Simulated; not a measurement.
# CaTlBr3 at 3 levels of theory: results, times and hardware

The system is a crystal of composition CaTlBr3. A relaxation of cell and atoms at the r²SCAN level (10 atoms, 6×6×2 k mesh) finished in 93 s, on 4 threads of an Arm Neoverse N1. Every run below took under five minutes.

Starting cell: 10 atoms, space group Cmcm, edges of 7.406, 7.406 and 10.876 Å, angles of 90°, 90° and 146.6°, 32.86 Å³ per atom. Relaxations of cell and atoms, run with an electronic-structure code. Settings: a 6×6×2 k mesh; no spin polarisation.
- PBE (plane waves to 420 eV with PAW; also fields on a grid): 2.9 min on 1 thread of an Intel Xeon Platinum 8259CL (Cascade Lake); relaxed volume 34.23 Å³/atom, gap 3.78 eV
- PBEsol (plane waves to 420 eV with PAW): 49 s on 4 threads of an AMD EPYC (Zen 3); relaxed volume 31.33 Å³/atom, gap 3.49 eV
- r²SCAN (plane waves to 500 eV with PAW): 93 s on 4 threads of an Arm Neoverse N1; relaxed volume 32.81 Å³/atom, gap 4.19 eV

No ratio to PBE is drawn for r²SCAN, since the runs differ in hardware and settings.

The r²SCAN run was launched with `dft run input.yaml --threads 4 --pin off --max-ram 8192MiB --backend cpu --events-out ev --progress --plain --runs-dir out`.

Times are wall-clock times, each measured once on a host shared with other jobs, which makes it rough. The program was a development build of December 2026, and later builds may differ in speed. Gaps are read on the k mesh, which can miss the band edges. The results hold for the settings shown, and need not be converged.
